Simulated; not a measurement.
# CdTe: results and run times by method

The system is a crystal of composition CdTe. A run at the HSE06 level (6 atoms, 6×6×2 k mesh) took 19 s, on 8 threads of an AMD EPYC 9R45 (Zen 5). Every run below took under five minutes.

Cell: 6 atoms, space group P6_422, edges of 4.523, 4.523 and 10.267 Å, angles of 90°, 90° and 120°, 30.32 Å³ per atom. Single points with forces and stress, run with an electronic-structure code. Settings: no spin polarisation.

| Method | Basis | k mesh | Gap (eV) | Pressure (GPa) | Wall time | Hardware |
| --- | --- | --- | --- | --- | --- | --- |
| PBEsol | PAW (an earlier set), 420 eV | 15×15×6 | 0.09 | 0.0 | 16 s | 4 threads, Intel Xeon 6975P-C (Granite Rapids) |
| r²SCAN | PAW (an earlier set), 500 eV | 9×9×4 | 0.71 | 1.9 | 9.9 s | 4 threads, Intel Xeon 6975P-C (Granite Rapids) |
| HSE06 | PAW (an earlier set), 420 eV | 6×6×2 | 0.98 | 1.7 | 19 s | 8 threads, AMD EPYC 9R45 (Zen 5) |

No ratio to PBEsol is drawn for r²SCAN or HSE06, since the runs differ in hardware or settings.

Starting cell: 6 atoms, edges of 4.624, 4.624 and 10.500 Å, angles of 90°, 90° and 120°, 32.41 Å³ per atom. Relaxations of cell and atoms, run with an electronic-structure code. Settings: a 9×9×4 k mesh; no spin polarisation.

| Method | Basis | Relaxed volume (Å³/atom) | Gap (eV) | Wall time | Hardware | Notes |
| --- | --- | --- | --- | --- | --- | --- |
| PBE | PAW (an earlier set), 420 eV | 32.27 | none | 91 s | 4 threads, Intel Xeon Platinum 8259CL (Cascade Lake) |  |
| r²SCAN | PAW (an earlier set), 500 eV | 31.45 | 0.59 | 3.3 min | 4 threads, AMD EPYC 7R43 (Zen 3) | also fields on a grid |

No ratio is drawn from the two times, since the runs differ in hardware and settings.

The HSE06 run was launched with `dft run input.yaml --threads 8 --pin off --max-ram 22528MiB --backend cpu --events-out ev --progress --plain --runs-dir out`.

Times are wall-clock times, each measured once on a host shared with other jobs, which makes it rough. The program was a development build of December 2026, and later builds may differ in speed. Gaps are read on the k mesh, which can miss the band edges. Results belong to these settings; their convergence is not shown here.
